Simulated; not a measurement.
# GeI2: results and run times by method

GeI2 has 3 atoms, and is taken here with a charge of +1 and with spin multiplicity 2. A run at the PBE0-D4/def2-TZVP level (148 basis functions) took 4.3 s, on 4 threads of an Arm Neoverse V2, building on an earlier run.

Neighbour distances: Ge–I 2.58 Å. Single points, computed with an electronic-structure code. Settings: def2-TZVP (148 functions); unrestricted; no search from other starts; core potential; started from an earlier run. Hardware for each run: 4 threads of an Arm Neoverse V2.

| Method | Energy (hartree) | Wall time |
| --- | --- | --- |
| PBE-D4 | −2671.85163 | 1.9 s |
| r²SCAN-D4 | −2672.39555 | 4.7 s |
| PBE0-D4 | −2671.93986 | 4.3 s |

No ratio to PBE-D4 is drawn for r²SCAN-D4 or PBE0-D4, because of a start from an earlier run.

The PBE0-D4 run was launched with `dft run in.yaml --threads 4 --pin off --events-out ev --progress --plain --max-ram 3916MiB`.

Times are wall-clock times, each measured once on a shared host, where other jobs can slow it. The times of the program are those of a development build of December 2026. The results hold for the settings shown, and need not be converged.
